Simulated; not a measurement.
# Timings for Si2N2H5OCl: wPBEh, RPA@HF and more

Si2N2H5OCl has 11 atoms, and is taken here with a charge of +1 and with spin multiplicity 2. A run at the RPA@HF/cc-pVTZ level (262 basis functions) needed 31 s, on 4 threads of an Intel Xeon 6985P-C. Every run below took under a minute.

Neighbour distances include: Si–Cl 2.04 Å, Si–Si 2.50 Å, Si–O 1.63 Å, Si–N 1.72 to 1.73 Å. Single points, run with an electronic-structure code. Settings: unrestricted. Each one ran with 4 threads of an Intel Xeon 6985P-C.
- wPBEh (aug-cc-pVDZ, 195 functions): 14 s; energy −1226.25645 hartree
- ωB97X-V (STO-3G, 47 functions; density fitting): 3.9 s; energy −1212.40055 hartree
- RPA@HF (cc-pVTZ, 262 functions; 18 frozen orbitals): 31 s; energy −1225.27517 hartree, correlation energy −1.21174 hartree

No ratio to wPBEh/aug-cc-pVDZ is drawn for ωB97X-V/STO-3G or RPA@HF/cc-pVTZ, since the runs differ in settings.

The RPA@HF/cc-pVTZ run was launched with `dft run in.yaml --threads 4 --pin off --events-out ev --progress --plain --max-ram 10444MiB`.

Times are wall-clock times, each measured once on a host shared with other jobs, which makes it rough. The program was a development build of December 2026, and later builds may differ in speed. Unless noted, its times include a search for a lower state from other starts. The results hold for the settings shown, and need not be converged.
